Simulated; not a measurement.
# C5H9O2 at 3 levels of theory: results, times and hardware

C5H9O2 (SMILES C[C+]1OCCCO1) has 16 atoms, and is taken here with a charge of +1 and with spin multiplicity 1. A run at the CCSD(T)/def2-SVP level (143 basis functions) needed 26 s, on 4 threads of an Arm Neoverse V2.

Neighbour distances: C–O 1.28 to 1.48 Å, C–C 1.48 to 1.51 Å, C–H 1.10 Å. Single points, computed with an electronic-structure code. Each run used 4 threads of an Arm Neoverse V2.

| Method | Basis | Energy (hartree) | Correlation energy (hartree) | Wall time | Notes |
| --- | --- | --- | --- | --- | --- |
| MP2 | def2-TZVPP (343 functions) | −345.49052 | −1.27136 | 6.9 s | 7 frozen orbitals |
| CCSD(T) | def2-SVP (143 functions) | −344.94797 | −1.12605 | 26 s | 7 frozen orbitals |

No ratio is drawn from the two times, since the runs differ in settings.

Another geometry was used too. Neighbour distances: C–O 1.28 to 1.44 Å, C–C 1.48 to 1.52 Å, C–H 1.09 Å. Single point, computed with an electronic-structure code. Settings: def2-SVP (143 functions); no search from other starts. r²SCAN-D4 took 1.6 s on 4 threads of an Arm Neoverse V2. Result: energy −345.69451 hartree.

The CCSD(T)/def2-SVP run was launched with `dft run input.yaml --threads 4 --pin off --max-ram 7830MiB --events-out events.jsonl --progress --plain --runs-dir runs`.

Times are wall-clock times, each measured once on a host shared with other jobs, which makes it rough. The times of the program are those of a development build of December 2026. Unless noted, its times include a search for a lower state from other starts. Results belong to these settings; their convergence is not shown here.
